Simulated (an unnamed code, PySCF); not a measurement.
# B3NH10: results and run times by method

B3NH10 has 14 atoms, and is taken here as neutral and with spin multiplicity 1. A run at the B2PLYP/6-311+G** level (148 basis functions) took 42 s in PySCF, on 1 thread of an Arm Neoverse V1.

Neighbour distances at the start: B–N 1.64 Å, B–B 1.65 Å, N–H 1.01 Å, B–H 1.19 to 1.41 Å. Geometry optimisation, run with the unnamed code. Settings: def2-SVP (106 functions); no search from other starts. PBE0-D4 result: energy −135.04295 hartree, HOMO–LUMO gap 8.35 eV, dipole 6.24 D.

The geometry is the same as at the start above. Single point, computed with PySCF 2.14.0. Settings: 6-311+G** (148 functions). B2PLYP (4 frozen orbitals) took 42 s on 1 thread of an Arm Neoverse V1. Result: energy −135.15194 hartree.

The B2PLYP/6-311+G** run was launched with `OMP_NUM_THREADS=1 python input.py`.

Each time is the wall time of a single run on a host shared with other jobs, which makes it rough. Results belong to these settings; their convergence is not shown here.
